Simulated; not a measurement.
# Ag16N at 2 levels of theory: results, times and hardware

The system is a supercell of composition Ag16N. A run at the r²SCAN level (17 atoms, 3×3×3 k mesh) needed 4.1 s, on 8 threads of an AMD EPYC 9R45 (Zen 5). Every run below took under ten seconds.

Cell: 17 atoms, edges of 7.186 Å, angles of 109.5°, 16.80 Å³ per atom. Single points with forces, run with an electronic-structure code. Settings: no spin polarisation. Each run used 8 threads of an AMD EPYC 9R45 (Zen 5).

| Method | Basis | k mesh | Gap (eV) | Largest force (eV/Å) | Wall time |
| --- | --- | --- | --- | --- | --- |
| PBE | PAW (an earlier set), 420 eV | 6×6×6 | none | 0.023 | 9.2 s |
| r²SCAN | PAW (an earlier set), 500 eV | 3×3×3 | none | 0.078 | 4.1 s |

No ratio is drawn from the two times, since the runs differ in settings.

The r²SCAN run was launched with `dft run input.yaml --threads 8 --pin off --max-ram 18841MiB --backend cpu --events-out ev --progress --plain --runs-dir out`.

Each time is the wall time of a single run on a host shared with other jobs, which makes it rough. The times of the program are those of a development build of December 2026. Results belong to these settings; their convergence is not shown here.
